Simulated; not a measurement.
# SiH2OF at 2 levels of theory: results, times and hardware

SiH2OF (SMILES F[O+]=[SiH2]) has 5 atoms, and is taken here with a charge of +1 and with spin multiplicity 1. A run at the r²SCAN-D4/def2-SVP level (56 basis functions) needed 2.4 s, on 1 thread of an Intel Xeon at 2.5 GHz (Skylake/Cascade Lake). Every run below took under ten seconds.

Neighbour distances: Si–O 1.59 Å, O–F 1.38 Å, Si–H 1.45 to 1.46 Å. Single points, computed with an electronic-structure code. Each run used 1 thread of an Intel Xeon at 2.5 GHz (Skylake/Cascade Lake).

| Method | Basis | Energy (hartree) | Wall time | Notes |
| --- | --- | --- | --- | --- |
| r²SCAN-D4 | def2-SVP (56 functions) | −464.95173 | 2.4 s | no search from other starts |
| HF | STO-3G (21 functions) | −458.34013 | 0.31 s |  |

No ratio is drawn from the two times, since the runs differ in settings.

The r²SCAN-D4/def2-SVP run was launched with `dft run input.yaml --threads 1 --pin off --max-ram 2610MiB --events-out events.jsonl --progress --plain --runs-dir runs`.

Each time is the wall time of a single run on a shared host, where other jobs can slow it. The program was a development build of December 2026, and later builds may differ in speed. Unless noted, its times include a search for a lower state from other starts. The results hold for the settings shown, and need not be converged.
